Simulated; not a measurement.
How long does CCSD(T) take for NaLi3?

NaLi3 has 4 atoms, and is taken here as neutral and with spin multiplicity 3, which need not be its ground state. A run at the CCSD(T)/def2-TZVPP level (89 basis functions) took 3.0 s, on 4 threads of an Arm Neoverse V2, building on an earlier run. Every run below took under ten seconds.

Neighbour distances: Na–Li 3.18 Å, Li–Li 2.92 Å. Single points, run with an electronic-structure code. Settings: unrestricted. Hardware for each run: 4 threads of an Arm Neoverse V2.

Method    Basis                      Energy (hartree)  Correlation energy (hartree)  Wall time  Notes
PBE       def2-TZVP (74 functions)   −184.62376        –                             0.80 s     no search from other starts; started from an earlier run
B97M-V    def2-TZVP (74 functions)   −184.83539        –                             3.2 s      no search from other starts; started from an earlier run
r²SCAN    def2-TZVP (74 functions)   −184.75850        –                             2.0 s      no search from other starts; started from an earlier run
HF        STO-3G (24 functions)      −181.88339        –                             0.10 s     no search from other starts
B3LYP     def2-TZVP (74 functions)   −184.83591        –                             0.85 s     no search from other starts; started from an earlier run
HSE06     def2-TZVP (74 functions)   −184.64183        –                             0.95 s     no search from other starts; started from an earlier run
PBE0      def2-TZVP (74 functions)   −184.64974        –                             3.3 s      started from an earlier run
PBE-QIDH  def2-TZVP (74 functions)   −184.61393        –                             1.6 s      1 frozen orbital; no search from other starts; started from an earlier run
MP2       def2-TZVP (74 functions)   −184.45210        −0.27892                      0.30 s     1 frozen orbital; no search from other starts; started from an earlier run
RPA@PBE   def2-TZVP (74 functions)   −184.69350        −0.53789                      1.0 s      1 frozen orbital; no search from other starts; started from an earlier run
CCSD(T)   def2-TZVPP (89 functions)  −184.50132        −0.32504                      3.0 s      1 frozen orbital; no search from other starts; started from an earlier run

No ratio to PBE/def2-TZVP is drawn for the higher levels, because of different settings or a start from an earlier run. ⟨S²⟩ of the unrestricted determinant reaches 2.27, against 2.00 for a pure spin state. The T1 diagnostic reaches 0.056, so coupled cluster is less dependable here than usual.

The CCSD(T)/def2-TZVPP run was launched with:
    dft run in.yaml --threads 4 --pin off --events-out ev --progress --plain --max-ram 3916MiB

Times are wall-clock times, each measured once on a shared host, where other jobs can slow it. The times of the program are those of a development build of December 2026. Unless noted, its times include a search for a lower state from other starts. The results hold for the settings shown, and need not be converged.
